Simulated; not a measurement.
Timings for Ta5Ge3: PBE and r²SCAN

The system is a crystal of composition Ta5Ge3. A relaxation of cell and atoms at the r²SCAN level (16 atoms, 3×3×4 k mesh) finished in 3.0 min, on 1 thread of an Arm Neoverse V2. Every run below took under ten minutes.

Starting cell: 16 atoms, space group P6_3/mcm, edges of 7.655, 7.655 and 5.347 Å, angles of 90°, 90° and 120°, 16.96 Å³ per atom. Relaxations of cell and atoms, computed with an electronic-structure code. Settings: no spin polarisation.

Method  Basis        k mesh  Relaxed volume (Å³/atom)  Gap (eV)  Wall time  Hardware
PBE     PAW, 420 eV  6×6×8   16.90                     none      5.8 min    1 thread, Intel Xeon Platinum 8259CL (Cascade Lake)
r²SCAN  PAW, 500 eV  3×3×4   16.63                     none      3.0 min    1 thread, Arm Neoverse V2

No ratio is drawn from the two times, since the runs differ in hardware and settings.

The r²SCAN run was launched with:
    dft run input.yaml --threads 1 --pin off --max-ram 3072MiB --backend cpu --events-out ev --progress --plain --runs-dir out

Times are wall-clock times, each measured once on a shared host, where other jobs can slow it. The program was a development build of December 2026, and later builds may differ in speed. The results hold for the settings shown, and need not be converged.
